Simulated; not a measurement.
How long does CCSD(T) take for C3H7NSeSi?

C3H7NSeSi (SMILES C[Se][SiH](C)C#N) has 13 atoms, and is taken here as neutral and with spin multiplicity 1. A run at the CCSD(T)/def2-SVP level (141 basis functions) finished in 27 s, on 4 threads of an Arm Neoverse V1. Every run below took under a minute.

Neighbour distances include: Si–Se 2.28 Å, C–Se 1.98 Å, Si–C 1.87 Å, C–N 1.16 Å. Single points, computed with an electronic-structure code. Each run used 4 threads of an Arm Neoverse V1.

Method   Basis                       Energy (hartree)  Correlation energy (hartree)  Wall time  Notes
MP2      def2-TZVPP (312 functions)  −2862.11070       −1.08373                      8.7 s      18 frozen orbitals
CCSD(T)  def2-SVP (141 functions)    −2861.40492       −0.97876                      27 s       18 frozen orbitals

No cost ratio is given, since the runs differ in settings.

Another geometry was used too. Neighbour distances include: Si–Se 2.29 Å, C–Se 1.96 Å, Si–C 1.87 to 1.89 Å, C–N 1.15 Å. Single point, computed with an electronic-structure code. Settings: def2-SVP (141 functions); no search from other starts. r²SCAN-D4 took 2.1 s on 4 threads of an Arm Neoverse V1. Result: energy −2863.70877 hartree.

The CCSD(T)/def2-SVP run was launched with:
    dft run input.yaml --threads 4 --pin off --max-ram 7830MiB --events-out events.jsonl --progress --plain --runs-dir runs

Times are wall-clock times, each measured once on a shared host, where other jobs can slow it. The times of the program are those of a development build of December 2026. Unless noted, its times include a search for a lower state from other starts. Results belong to these settings; their convergence is not shown here.
